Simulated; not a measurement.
The cost of calculations on B3NH7Cl

B3NH7Cl (SMILES BCl.BNB) has 12 atoms, and is taken here as neutral and with spin multiplicity 1. A run at the r²SCAN-D4/def2-SVP level (109 basis functions) finished in 2.1 s, on 2 threads of an Arm Neoverse V1. Every run below took under ten seconds.

Neighbour distances: B–Cl 1.67 Å, B–N 1.41 Å, N–H 1.01 Å, B–H 1.17 Å. No bond of normal length joins B2NH5 and BH2Cl, which come within 2.87 Å. Single points, computed with an electronic-structure code. Hardware for each run: 2 threads of an Arm Neoverse V1.

Method     Basis                     Energy (hartree)  Wall time  Notes
r²SCAN-D4  def2-SVP (109 functions)  −593.39270        2.1 s      no search from other starts
HF         STO-3G (36 functions)     −585.58388        0.16 s

No ratio is drawn from the two times, since the runs differ in settings.

The r²SCAN-D4/def2-SVP run was launched with:
    dft run input.yaml --threads 2 --pin off --max-ram 4350MiB --events-out events.jsonl --progress --plain --runs-dir runs

Each time is the wall time of a single run on a host shared with other jobs, which makes it rough. The program was a development build of December 2026, and later builds may differ in speed. Unless noted, its times include a search for a lower state from other starts. The results hold for the settings shown, and need not be converged.
